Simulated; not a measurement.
# What PBE and PBE0 cost for BeF2

The system is a crystal of composition BeF2. A run at the PBE0 level (18 atoms, 4×4×4 k mesh) finished in 70 s, on 6 threads of an AMD EPYC 7R43 (Zen 3). Every run below took under five minutes.

Starting cell: 18 atoms, space group I-43m, edges of 7.176 Å, angles of 109.5°, 15.80 Å³ per atom. Relaxations of cell and atoms, run with an electronic-structure code. Settings: a 4×4×4 k mesh; no spin polarisation.

| Method | Basis | Relaxed volume (Å³/atom) | Gap (eV) | Wall time | Hardware |
| --- | --- | --- | --- | --- | --- |
| PBE | PAW, 420 eV | 16.90 | 8.05 | 1.7 min | 1 thread, Intel Xeon Platinum 8375C (Ice Lake) |
| r²SCAN | PAW, 500 eV | 15.82 | 9.15 | 89 s | 1 thread, virtual AMD Turin (Zen 5) |

No cost ratio is given, since the runs differ in hardware and settings.

Another cell: 18 atoms, space group I-43m, edges of 7.194 Å, angles of 109.5°, 15.92 Å³ per atom. Single point with forces, stress, DOS, Bader charges, populations and fields on a grid, run with an electronic-structure code. Settings: plane waves to 420 eV with PAW (an earlier set); a 4×4×4 k mesh; no spin polarisation. PBE0 took 70 s on 6 threads of an AMD EPYC 7R43 (Zen 3). Result: gap 11.06 eV, pressure 0.2 GPa, largest force 0.025 eV/Å.

The PBE0 run was launched with `dft run input.yaml --threads 6 --pin off --max-ram 14336MiB --backend cpu --events-out ev --progress --plain --runs-dir out`.

Times are wall-clock times, each measured once on a shared host, where other jobs can slow it. The times of the program are those of a development build of December 2026. Gaps are read on the k mesh, which can miss the band edges. Results belong to these settings; their convergence is not shown here.
